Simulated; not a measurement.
# Si29: results and run times by method

The system is a supercell of composition Si29 with a charge of +1 per cell. A run at the HSE06 level (29 atoms, 1×1×1 shifted k mesh) took 20 s, on one NVIDIA H100 GPU and 2 threads of an AMD EPYC 7R13 (Zen 3), building on an earlier run. Every run below took under a minute.

Cell: 29 atoms, edges of 9.474 Å, angles of 109.5°, 22.57 Å³ per atom. Single points with forces, run with an electronic-structure code. Settings: a 1×1×1 shifted k mesh; spin-polarised; total moment held. Each one ran with one NVIDIA H100 GPU and 2 threads of an AMD EPYC 7R13 (Zen 3).
- PBE (plane waves to 550 eV with PAW (an earlier set)): 3.9 s; gap 0.21 eV, largest force 0.019 eV/Å, net moment 1.00 μB
- r²SCAN (plane waves to 500 eV with PAW (an earlier set)): 3.6 s; gap 0.38 eV, largest force 0.162 eV/Å, net moment 1.00 μB
- HSE06 (plane waves to 420 eV with PAW (an earlier set); started from an earlier run; also populations, field gradients and analysis of states): 20 s; largest force 0.115 eV/Å

No ratio to PBE is drawn for r²SCAN or HSE06, since the runs differ in settings. At one k point in this cell, the results of HSE06 may be off.

Times are wall-clock times, each measured once on a shared host, where other jobs can slow it. Other jobs may have used the GPU too. The program was a development build of December 2026, and later builds may differ in speed. With spin, its times can include a search for a lower state. Gaps lie between the cell's highest filled and lowest empty level on the k mesh. The 1×1×1 mesh is coarse, and a denser one would cost more. Results belong to these settings; their convergence is not shown here.
